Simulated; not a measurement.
# CH4NNaSi: results and run times by method

CH4NNaSi (SMILES NC=[SiH][Na]) has 8 atoms, and is taken here as neutral and with spin multiplicity 1. A run at the CCSD(T)/def2-TZVPP level (192 basis functions) finished in 79 s, on 2 threads of an Arm Neoverse V2.

Neighbour distances include: Na–Si 2.70 Å, Si–C 1.77 Å, C–N 1.38 Å, Si–H 1.51 Å. Single points, computed with an electronic-structure code. Settings: def2-TZVPP (192 functions). Hardware for each run: 2 threads of an Arm Neoverse V2.

| Method | Energy (hartree) | Correlation energy (hartree) | HOMO–LUMO gap (eV) | Wall time | Notes |
| --- | --- | --- | --- | --- | --- |
| PBE-D4 | −546.66846 | – | – | 2.6 s |  |
| r²SCAN-D4 | −546.93064 | – | – | 5.5 s |  |
| B3LYP-D4 | −547.08992 | – | – | 3.8 s |  |
| PBE0-D4 | −546.70997 | – | 2.38 | 3.5 s |  |
| ωB97M-V | −546.95757 | – | – | 13 s |  |
| CCSD(T) | −546.14510 | −0.73991 | – | 79 s | 8 frozen orbitals |

On like hardware and at like settings, r²SCAN-D4 took about 2.2 times as long as PBE-D4, ωB97M-V about 4.9 times and CCSD(T) about 31 times.

The CCSD(T) run was launched with `dft run in.yaml --threads 2 --pin off --events-out ev --progress --plain --max-ram 4352MiB`.

Times are wall-clock times, each measured once on a host shared with other jobs, which makes it rough. The program was a development build of December 2026, and later builds may differ in speed. Unless noted, its times include a search for a lower state from other starts. The results hold for the settings shown, and need not be converged.
